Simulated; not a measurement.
# In4Sb3As at 4 levels of theory: results, times and hardware

The system is a crystal of composition In4Sb3As. A run at the HSE06 level (8 atoms, 4×4×2 k mesh) took 5.5 min, on 4 threads of an Arm Neoverse V2. Every run below took under ten minutes.

Cell: 8 atoms, space group Cm, edges of 8.758, 8.758 and 7.869 Å, angles of 116.7°, 116.7° and 30.1°, 33.50 Å³ per atom. Single points with forces, stress and bands on a path, run with an electronic-structure code. Settings: no spin polarisation. Each one ran with 4 threads of an Arm Neoverse V2.
- PBE (plane waves to 420 eV with PAW; 6×6×4 mesh): 39 s; no gap, pressure 1.5 GPa, largest force 0.019 eV/Å
- r²SCAN (plane waves to 500 eV with PAW; 6×6×4 mesh): 54 s; no gap, pressure 0.0 GPa, largest force 0.001 eV/Å
- HSE06 (plane waves to 420 eV with PAW; 4×4×2 mesh; also fields on a grid): 5.5 min; no gap, pressure 0.0 GPa, largest force 0.051 eV/Å

No ratio to PBE is drawn for r²SCAN or HSE06, since the runs differ in settings.

Starting cell: 8 atoms, space group Cm, edges of 4.597, 7.963 and 7.963 Å, angles of 99.6°, 90° and 106.8°, 34.36 Å³ per atom. Relaxations of cell and atoms, run with an electronic-structure code. Settings: a 4×4×4 k mesh; no spin polarisation. Each run used 4 threads of an AMD EPYC 7R13 (Zen 3).
- PBEsol (plane waves to 420 eV with PAW): 42 s; relaxed volume 32.99 Å³/atom, gap 0.04 eV
- r²SCAN (plane waves to 500 eV with PAW): 87 s; relaxed volume 33.53 Å³/atom, no gap

No cost ratio is given, since the runs differ in settings.

The HSE06 run was launched with `dft run input.yaml --threads 4 --pin off --max-ram 6451MiB --backend cpu --events-out ev --progress --plain --runs-dir out`.

Each time is the wall time of a single run on a host shared with other jobs, which makes it rough. The program was a development build of December 2026, and later builds may differ in speed. Gaps are read on the k mesh, which can miss the band edges. The 4×4×2 mesh is coarse, and a denser one would cost more. The results hold for the settings shown, and need not be converged.
